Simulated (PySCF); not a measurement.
# How long does PBE0 take for CH3BrCl2Si?

CH3BrCl2Si (SMILES [SiH3]C(Cl)(Cl)Br) has 8 atoms, and is taken here as neutral and with spin multiplicity 1. A run at the PBE0/def2-SVP level (115 basis functions) finished in 44 s in PySCF, on 1 thread of an Intel Xeon Platinum 8488C (Sapphire Rapids). Every run below took under a minute.

Neighbour distances: C–Br 1.97 Å, C–Cl 1.77 Å, Si–C 1.94 Å, Si–H 1.46 Å. Single points with forces, computed with PySCF 2.14.0. Each run used 1 thread of an Intel Xeon Platinum 8488C (Sapphire Rapids).

| Method | Basis | Energy (hartree) | HOMO–LUMO gap (eV) | Dipole (D) | Wall time | Notes |
| --- | --- | --- | --- | --- | --- | --- |
| PBE | def2-SVP (115 functions) | −3822.24467 | 4.69 | 1.51 | 46 s |  |
| HF | def2-SVP (115 functions) | −3819.19737 | 13.89 | 2.11 | 14 s |  |
| B3LYP | 6-31G* (113 functions) | −3823.65223 | 6.32 | 2.01 | 54 s | Cartesian functions |
| PBE0 | def2-SVP (115 functions) | −3822.44183 | 7.00 | 1.73 | 44 s |  |

On like hardware and at like settings, PBE0/def2-SVP took about as long as PBE/def2-SVP. No ratio to PBE/def2-SVP is drawn for B3LYP/6-31G*, since the runs differ in settings.

The PBE0/def2-SVP run was launched with `OMP_NUM_THREADS=1 python run.py`.

Times are wall-clock times, each measured once on a host shared with other jobs, which makes it rough. Results belong to these settings; their convergence is not shown here.
